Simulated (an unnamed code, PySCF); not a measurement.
# C6H8: results and run times by method

C6H8 (SMILES C1CC2=C1CC2) has 14 atoms, and is taken here as neutral and with spin multiplicity 1. A run at the CCSD(T)/def2-TZVPP level (298 basis functions) needed 2.8 min in the unnamed code, on 4 threads of an Intel Xeon 6975P-C (Granite Rapids).

Neighbour distances: C–C 1.31 to 1.59 Å, C–H 1.09 Å. Single points, computed with the unnamed code. Each run used 4 threads of an Intel Xeon 6975P-C (Granite Rapids).

| Method | Basis | Energy (hartree) | Correlation energy (hartree) | HOMO–LUMO gap (eV) | Wall time | Notes |
| --- | --- | --- | --- | --- | --- | --- |
| LDA | def2-TZVPP (298 functions) | −231.22016 | – | 5.57 | 1.1 s |  |
| BLYP-D4 | def2-TZVPP (298 functions) | −233.30030 | – | 5.60 | 1.6 s |  |
| B97M-V | def2-TZVPP (298 functions) | −233.41010 | – | 6.14 | 5.5 s |  |
| r²SCAN-D4 | def2-TZVPP (298 functions) | −233.25461 | – | 6.03 | 2.9 s | also forces |
| HSE06-D4 | def2-TZVPP (298 functions) | −233.11065 | – | 6.99 | 2.8 s |  |
| LC-ωPBE | def2-TZVPP (298 functions) | −233.24475 | – | 12.71 | 1.9 s |  |
| PBE0-D4 | def2-TZVPP (298 functions) | −233.12537 | – | 7.78 | 2.5 s |  |
| B2PLYP | def2-TZVPP (298 functions) | −233.17814 | – | – | 4.0 s | 6 frozen orbitals |
| MP2 | def2-QZVPP (582 functions) | −232.85971 | −1.04927 | – | 21 s | 6 frozen orbitals |
| RPA@PBE | def2-TZVPP (298 functions) | −233.35669 | −1.61140 | – | 3.9 s | 6 frozen orbitals |
| CCSD(T) | def2-TZVPP (298 functions) | −232.87783 | −1.07743 | – | 2.8 min | 6 frozen orbitals |

With matching settings and hardware, B2PLYP/def2-TZVPP took about 3.8 times as long as LDA/def2-TZVPP, RPA@PBE/def2-TZVPP about 3.7 times and CCSD(T)/def2-TZVPP about 160 times. No ratio to LDA/def2-TZVPP is drawn for r²SCAN-D4/def2-TZVPP or MP2/def2-QZVPP, since the runs differ in settings.

Another geometry was used too. Neighbour distances: C–C 1.32 to 1.59 Å, C–H 1.10 Å. NMR calculations, computed with PySCF 2.14.0 (with in-house routines). Settings: density fitting. Each one ran with 1 thread of an Intel Xeon 6975P-C (Granite Rapids).

| Method | Basis | Mean C shielding (ppm) | Mean H shielding (ppm) | HOMO–LUMO gap (eV) | Notes |
| --- | --- | --- | --- | --- | --- |
| PBE | pcSseg-2 (328 functions) | 89.8 | 27.65 | 5.51 |  |
| PBE0 | pcSseg-1 (142 functions) | 96.6 | 27.84 | 7.71 | also field gradients |

The CCSD(T)/def2-TZVPP run was launched with `dft run in.yaml --threads 4 --pin off --events-out ev --progress --plain --max-ram 10444MiB`.

Times are wall-clock times, each measured once on a host shared with other jobs, which makes it rough. The unnamed code was a development build of December 2026, and later builds may differ in speed. Unless noted, its times include a search for a lower state from other starts. Results belong to these settings; their convergence is not shown here.
